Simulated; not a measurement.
# What PBE and CCSDT(Q) cost for SeF

SeF has 2 atoms, and is taken here with a charge of +1 and with spin multiplicity 3, which need not be its ground state. A run at the CCSDT(Q)/cc-pVDZ level (41 basis functions) took 8.5 s, on 1 thread of an AMD EPYC 7B13 (Zen 3). Every run below took under ten seconds.

Neighbour distances: Se–F 1.66 Å. Single points, computed with an electronic-structure code. Settings: cc-pVDZ (41 functions); unrestricted. Each one ran with 1 thread of an AMD EPYC 7B13 (Zen 3).

| Method | Energy (hartree) | Correlation energy (hartree) | Wall time | Notes |
| --- | --- | --- | --- | --- |
| PBE | −2500.50581 | – | 0.76 s |  |
| r²SCAN | −2500.89803 | – | 1.6 s |  |
| HF | −2498.87770 | – | 0.64 s |  |
| B3LYP | −2500.98418 | – | 1.1 s |  |
| PBE0 | −2500.57281 | – | 1.1 s |  |
| ωB97M-V | −2500.79639 | – | 3.5 s |  |
| B2PLYP | −2500.46158 | – | 1.6 s | 15 frozen orbitals |
| MP2 | −2499.17083 | −0.29312 | 0.85 s | no frozen orbitals |
| RPA@PBE | −2499.27242 | −0.42976 | 1.1 s | 15 frozen orbitals |
| BCCD | −2499.18136 | −0.30365 | 3.1 s | no frozen orbitals |
| CCSD(T) | −2499.16673 | −0.28902 | 1.7 s | 15 frozen orbitals |
| CCSDT(Q) | −2499.16833 | −0.29061 | 8.5 s | 15 frozen orbitals |

No ratio to PBE is drawn for the higher levels, because of different settings or searches for a lower state. CCSDT(Q) lies 1.60 millihartree below CCSD(T).

Another geometry was used too. Neighbour distances: Se–F 1.74 Å. Single points, computed with an electronic-structure code. Settings: cc-pVDZ (41 functions). Each run used 1 thread of an Arm Neoverse N1.

| Method | Energy (hartree) | Wall time | Notes |
| --- | --- | --- | --- |
| PBE | −2500.50809 | 1.5 s | unrestricted |
| SC-NEVPT2(2,4) | −2499.14731 | 2.6 s | frozen core; restricted open-shell |

No cost ratio is given, since the runs differ in settings.

The CCSDT(Q) run was launched with `dft run in.yaml --threads 1 --pin off --events-out ev --progress --plain --max-ram 2393MiB`.

Each time is the wall time of a single run on a shared host, where other jobs can slow it. The times of the program are those of a development build of December 2026. Unless noted, its times include a search for a lower state from other starts. Results belong to these settings; their convergence is not shown here.
